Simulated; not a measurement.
# The cost of calculations on Au5H4

Au5H4 has 9 atoms, and is taken here with a charge of +1 and with spin multiplicity 1. A run at the RPA@PBE/def2-TZVP level (224 basis functions) needed 12 s, on 4 threads of an Arm Neoverse V2, building on an earlier run. Every run below took under a minute.

Neighbour distances: Au–Au 2.61 to 3.08 Å, Au–H 1.59 to 1.95 Å. Single points, computed with an electronic-structure code. Settings: def2-TZVP (224 functions); no search from other starts; core potential; started from an earlier run. Hardware for each run: 4 threads of an Arm Neoverse V2.

| Method | Energy (hartree) | Correlation energy (hartree) | HOMO–LUMO gap (eV) | Wall time | Notes |
| --- | --- | --- | --- | --- | --- |
| BLYP-D4 | −680.82473 | – | 1.96 | 4.5 s |  |
| PBE-D4 | −681.10711 | – | 2.01 | 4.2 s | also forces |
| r²SCAN-D4 | −681.18712 | – | 2.24 | 8.5 s |  |
| PBE0-D4 | −680.85079 | – | 3.33 | 7.0 s |  |
| r²SCANh-D4 | −681.05432 | – | 2.75 | 9.0 s |  |
| B2PLYP | −679.87918 | – | – | 11 s | no frozen orbitals |
| MP2 | −678.27596 | −2.26465 | – | 6.0 s | no frozen orbitals |
| RPA@PBE | −678.76798 | −2.89150 | – | 12 s | no frozen orbitals |

No ratio to PBE-D4 is drawn for the higher levels, since the runs differ in settings.

The RPA@PBE run was launched with `dft run in.yaml --threads 4 --pin off --events-out ev --progress --plain --max-ram 4787MiB`.

Times are wall-clock times, each measured once on a host shared with other jobs, which makes it rough. The program was a development build of December 2026, and later builds may differ in speed. Results belong to these settings; their convergence is not shown here.
